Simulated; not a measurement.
# The cost of calculations on TiMn2

The system is a crystal of composition TiMn2. A run at the r²SCAN level (12 atoms, 12×12×6 k mesh) finished in 4.1 min, on 4 threads of an Intel Xeon 6975P-C (Granite Rapids). Every run below took under five minutes.

Cell: 12 atoms, space group P6_3/mmc, edges of 4.731, 4.731 and 7.812 Å, angles of 90°, 90° and 120°, 12.62 Å³ per atom. Single points with forces and stress, computed with an electronic-structure code. Hardware for each run: 4 threads of an Intel Xeon 6975P-C (Granite Rapids).

| Method | Basis | k mesh | Gap (eV) | Pressure (GPa) | Largest force (eV/Å) | Net moment (μB) | Wall time | Notes |
| --- | --- | --- | --- | --- | --- | --- | --- | --- |
| PBE | PAW, 420 eV | 6×6×4 | none | 0.2 | 0.016 | – | 2.8 s | no spin polarisation |
| r²SCAN | PAW, 500 eV | 12×12×6 | none | 3.7 | 0.280 | 7.50 | 4.1 min | spin-polarised; also bands on a path, DOS, populations and fields on a grid |

No cost ratio is given, since the runs differ in settings.

The r²SCAN run was launched with `dft run input.yaml --threads 4 --pin off --max-ram 8192MiB --backend cpu --events-out ev --progress --plain --runs-dir out`.

Times are wall-clock times, each measured once on a host shared with other jobs, which makes it rough. The times of the program are those of a development build of December 2026. With spin, its times can include a search for a lower state. Some runs may not have reached the lowest state. The results hold for the settings shown, and need not be converged.
